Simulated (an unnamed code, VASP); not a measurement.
# H2Se at 2 levels of theory: results, times and hardware

The system is a crystal of composition H2Se. A relaxation of cell and atoms at the r²SCAN level (3 atoms, 11×11×11 k mesh) took 3.0 min in VASP, with 1 MPI rank on an Intel Xeon.

Starting cell: 3 atoms, space group Fm-3m, edges of 3.604 Å, angles of 60°, 11.03 Å³ per atom. Relaxation of cell and atoms, run with VASP 6.6.1. Settings: plane waves to 550 eV with PAW (H, Se); an 11×11×11 k mesh; no spin polarisation. r²SCAN took 3.0 min with 1 MPI rank on an Intel Xeon. Result: relaxed volume 9.63 Å³/atom, no gap.

The time of r²SCAN includes a first relaxation with PBE, which took 34 s.

Starting cell: 3 atoms, space group Fm-3m, edges of 4.224 Å, angles of 60°, 17.76 Å³ per atom. Relaxation of cell and atoms, computed with the unnamed code. Settings: plane waves to 420 eV with PAW; a 10×10×10 k mesh; no spin polarisation; PBE on 1 thread of an Intel Xeon 6975P-C (Granite Rapids). Result: relaxed volume 9.78 Å³/atom, no gap.

Each step of the r²SCAN run was launched with `mpirun -np 1 vasp_std > vasp.out`.

Times are wall-clock times, each measured once on a host shared with other jobs, which makes it rough. The unnamed code was a development build of December 2026. The results hold for the settings shown, and need not be converged.
